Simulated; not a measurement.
The cost of calculations on AlPH4O

AlPH4O has 7 atoms, and is taken here with a charge of +1 and with spin multiplicity 2. A run at the CCSD(T)/def2-TZVPP level (171 basis functions) took 72 s, on 2 threads of an Intel Xeon Platinum 8259CL (Cascade Lake).

Neighbour distances: P–O 1.62 Å, Al–O 1.69 Å, P–H 1.43 Å, Al–H 1.58 Å. Single points, computed with an electronic-structure code. Settings: unrestricted. Hardware for each run: 2 threads of an Intel Xeon Platinum 8259CL (Cascade Lake).

Method     Basis                       Energy (hartree)  Correlation energy (hartree)  Wall time  Notes
PBE-D4     def2-TZVPP (171 functions)  −660.78600        –                             7.5 s
r²SCAN-D4  def2-TZVPP (171 functions)  −661.07249        –                             14 s
B3LYP-D4   def2-TZVPP (171 functions)  −661.21646        –                             10 s
PBE0-D4    def2-TZVPP (171 functions)  −660.83387        –                             8.5 s
ωB97M-V    def2-TZVPP (171 functions)  −661.08938        –                             16 s
B2PLYP     def2-TZVPP (171 functions)  −660.87281        –                             11 s       11 frozen orbitals
MP2        def2-QZVPP (317 functions)  −660.13746        −0.47403                      31 s       11 frozen orbitals
CCSD(T)    def2-TZVPP (171 functions)  −660.13311        −0.49168                      72 s       11 frozen orbitals

No ratio to PBE-D4/def2-TZVPP is drawn for the higher levels, because of different settings or searches for a lower state.

The CCSD(T)/def2-TZVPP run was launched with:
    dft run in.yaml --threads 2 --pin off --events-out ev --progress --plain --max-ram 4352MiB

Each time is the wall time of a single run on a host shared with other jobs, which makes it rough. The times of the program are those of a development build of December 2026. Unless noted, its times include a search for a lower state from other starts. Results belong to these settings; their convergence is not shown here.
